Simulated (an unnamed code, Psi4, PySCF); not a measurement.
# What PBE and full CI cost for InH2F

InH2F has 4 atoms, and is taken here with a charge of +1 and with spin multiplicity 2. A run at the full CI/STO-3G level (34 basis functions) took 40 s in the unnamed code, on 1 thread of an Arm Neoverse V2.

Neighbour distances: In–F 1.95 Å, In–H 1.69 Å. Single points, run with the unnamed code. Settings: STO-3G (34 functions); unrestricted. Hardware for each run: 1 thread of an Arm Neoverse V2.

| Method | Energy (hartree) | Correlation energy (hartree) | Wall time | Notes |
| --- | --- | --- | --- | --- |
| BLYP | −5784.02793 | – | 2.9 s |  |
| PBE | −5783.49451 | – | 3.0 s |  |
| r²SCAN | −5784.34672 | – | 8.4 s |  |
| HF | −5781.85201 | – | 0.88 s |  |
| B3LYP | −5784.16945 | – | 3.3 s |  |
| PBE0 | −5783.81818 | – | 3.3 s |  |
| ωB97M-V | −5784.28438 | – | 29 s |  |
| B2PLYP | −5783.59659 | – | 4.2 s | 19 frozen orbitals |
| MP2 | −5781.88243 | −0.03042 | 0.82 s | 19 frozen orbitals |
| RPA@PBE | −5781.95073 | −0.20552 | 4.5 s | 19 frozen orbitals |
| CCSD(T) | −5781.90293 | −0.05092 | 1.1 s | 19 frozen orbitals |
| CCSDT | −5781.90414 | −0.05213 | 2.1 s | 19 frozen orbitals |
| CCSDT(Q) | −5781.90421 | −0.05220 | 2.8 s | 19 frozen orbitals |
| full CI | −5781.90422 | – | 40 s | 19 frozen orbitals |

No ratio to PBE is drawn for the higher levels, because of different settings or searches for a lower state. CCSDT(Q) lies 1.28 millihartree below CCSD(T).

The geometry is the same as above. Single points, computed with Psi4 1.11. Settings: def2-SVPD (71 functions); unrestricted; core potential.

| Method | Energy (hartree) | Correlation energy (hartree) | Notes |
| --- | --- | --- | --- |
| HF | −289.34084 | – | also forces |
| ωB97M-V | −290.60118 | – |  |
| B2PLYP | −290.34909 | – | 5 frozen orbitals; density fitting for correlation |
| MP2 | −289.62420 | −0.28336 | 5 frozen orbitals |
| CCSD | −289.64119 | −0.30036 | 5 frozen orbitals |

No ratio to HF is drawn for the higher levels, since the runs differ in hardware or settings. MP2 gives 94 % of the correlation energy of CCSD. The T1 diagnostic reaches 0.049, so coupled cluster is less dependable here than usual.

Another geometry was used too. Neighbour distances: In–F 1.96 Å, In–H 1.70 Å. Single points, computed with PySCF 2.14.0. Settings: STO-3G (34 functions); unrestricted.

| Method | Energy (hartree) | Correlation energy (hartree) | Notes |
| --- | --- | --- | --- |
| PBE | −5783.49032 | – |  |
| r²SCAN | −5784.34251 | – |  |
| B3LYP | −5784.16637 | – |  |
| B2PLYP | −5783.59691 | – | 19 frozen orbitals |
| MP2 | −5781.88700 | −0.03006 | 19 frozen orbitals |
| CISD | −5781.90344 | −0.04650 | 19 frozen orbitals |
| CCSD(T) | −5781.90590 | −0.04895 | 19 frozen orbitals |
| CCSDT | −5781.90686 | −0.04991 | 19 frozen orbitals |

CCSDT lies 0.96 millihartree below CCSD(T).

The full CI/STO-3G run was launched with `dft run run.yaml --threads 1 --pin off --max-ram 2610MiB --events-out events.jsonl --progress --plain --runs-dir runs`.

Each time is the wall time of a single run on a host shared with other jobs, which makes it rough. The unnamed code was a development build of December 2026, and later builds may differ in speed. Unless noted, its times include a search for a lower state from other starts. The results hold for the settings shown, and need not be converged.
